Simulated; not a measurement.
# SiH5O: results and run times by method

SiH5O has 7 atoms, and is taken here as neutral and with spin multiplicity 2. A run at the CCSDT(Q)/cc-pVDZ level (57 basis functions) needed 6.0 s, on one NVIDIA H100 GPU and 2 threads of an AMD EPYC 7R13 (Zen 3).

Neighbour distances: Si–H 1.44 to 1.49 Å, O–H 0.96 Å. No bond of normal length joins HO and SiH4, which come within 1.60 Å. The geometry need not be a minimum. Single points, run with an electronic-structure code. Settings: cc-pVDZ (57 functions).

| Method | Energy (hartree) | Correlation energy (hartree) | Dipole (D) | Wall time | Hardware | Notes |
| --- | --- | --- | --- | --- | --- | --- |
| PBE | −367.35710 | – | – | 2.1 s | 1 thread, AMD EPYC 7R13 (Zen 3) | unrestricted |
| r²SCAN | −367.53488 | – | 1.47 | 2.8 s | 1 thread, AMD EPYC 7R13 (Zen 3) | unrestricted; also forces |
| HF | −366.61502 | – | – | 0.81 s | 1 thread, AMD EPYC 7R13 (Zen 3) | unrestricted |
| B3LYP | −367.62970 | – | – | 1.5 s | 1 thread, AMD EPYC 7R13 (Zen 3) | unrestricted |
| PBE0 | −367.39362 | – | 1.44 | 2.2 s | 1 thread, AMD EPYC 7R13 (Zen 3) | unrestricted; also forces |
| ωB97M-V | −367.53058 | – | 1.40 | 7.0 s | 1 thread, AMD EPYC 7R13 (Zen 3) | unrestricted; also forces |
| PBE-QIDH | −367.26918 | – | – | 2.2 s | 1 thread, AMD EPYC 7R13 (Zen 3) | 6 frozen orbitals; unrestricted |
| RPA@PBE | −367.11104 | −0.53324 | – | 4.2 s | 1 thread, AMD EPYC 7R13 (Zen 3) | 6 frozen orbitals; unrestricted |
| SC-NEVPT2(3,3) | −366.89260 | – | – | 2.7 s | 1 thread, AMD EPYC 7R13 (Zen 3) | frozen core; restricted open-shell |
| CCSD(T) | −366.94164 | −0.32662 | – | 11 s | 1 thread, AMD EPYC 7R13 (Zen 3) | 6 frozen orbitals; unrestricted; also forces |
| CCSDT(Q) | −366.94297 | −0.32795 | – | 6.0 s | 1 × NVIDIA H100 + 2 threads, AMD EPYC 7R13 (Zen 3) | 6 frozen orbitals; unrestricted |

No ratio to PBE is drawn for the higher levels, because of different hardware or settings or searches for a lower state. CCSDT(Q) lies 1.33 millihartree below CCSD(T).

The CCSDT(Q) run was launched with `dft run in.yaml --threads 2 --pin off --events-out ev --progress --plain --max-ram 24576MiB --backend cuda --devices 0, --max-vram 18GiB`.

Times are wall-clock times, each measured once on a host shared with other jobs, which makes it rough. Other jobs may have used the GPU too. The program was a development build of December 2026, and later builds may differ in speed. Unless noted, its times include a search for a lower state from other starts. Results belong to these settings; their convergence is not shown here.
